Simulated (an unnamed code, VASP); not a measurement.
# How long does HSE06 take for B17N17?

The system is a supercell of composition B17N17. A run at the HSE06 level (34 atoms, 1×1×1 shifted k mesh) finished in 16 s in the unnamed code, on one NVIDIA H100 GPU and 2 threads of an AMD EPYC 7R13 (Zen 3), building on an earlier run.

Cell: 34 atoms, edges of 7.465, 7.465 and 6.495 Å, angles of 90°, 90° and 120°, 9.22 Å³ per atom. Single points with forces, computed with the unnamed code. Settings: a 1×1×1 shifted k mesh; no spin polarisation. Each one ran with one NVIDIA H100 GPU and 2 threads of an AMD EPYC 7R13 (Zen 3).

| Method | Basis | Gap (eV) | Largest force (eV/Å) | Wall time | Notes |
| --- | --- | --- | --- | --- | --- |
| LDA | PAW (an earlier set), 420 eV | 0.73 | 0.385 | 4.9 s |  |
| PBE | PAW (an earlier set), 550 eV | 0.74 | 0.008 | 1.5 s |  |
| r²SCAN | PAW (an earlier set), 500 eV | 0.87 | 0.201 | 1.8 s |  |
| HSE06 | PAW (an earlier set), 420 eV | 1.56 | 0.366 | 16 s | started from an earlier run; also populations and analysis of states |

No ratio to PBE is drawn for r²SCAN or HSE06, since the runs differ in settings. The gap is 0.83 eV wider with HSE06 than with LDA. At one k point in this cell, the results of HSE06 may be off.

The cell is the same as above. Single points with forces and stress, computed with VASP 6.6.1. Settings: a 1×1×1 shifted k mesh; no spin polarisation; symmetry off. Each one ran with 1 MPI rank on an Intel Xeon Platinum 8488C (Sapphire Rapids).

| Method | Basis | Gap (eV) | Pressure (GPa) | Largest force (eV/Å) | Notes |
| --- | --- | --- | --- | --- | --- |
| PBE | PAW (B, N), 520 eV | 0.75 | 3.8 | 0.030 |  |
| r²SCAN | PAW (B, N), 580 eV | 0.87 | 0.3 | 0.168 |  |
| HSE06 | PAW (B, N), 520 eV | 1.68 | −1.7 | 0.350 | PRECFOCK = Fast |

From PBE to HSE06 the gap goes from 0.75 to 1.68 eV.

Each step of the HSE06 (VASP) run was launched with `mpirun -np 1 vasp_std > vasp.out`.

Times are wall-clock times, each measured once on a shared host, where other jobs can slow it. Other jobs may have used the GPU too. The times of the unnamed code are those of a development build of December 2026. Gaps lie between the cell's highest filled and lowest empty level on the k mesh. The 1×1×1 mesh is coarse, and a denser one would cost more. Results belong to these settings; their convergence is not shown here.
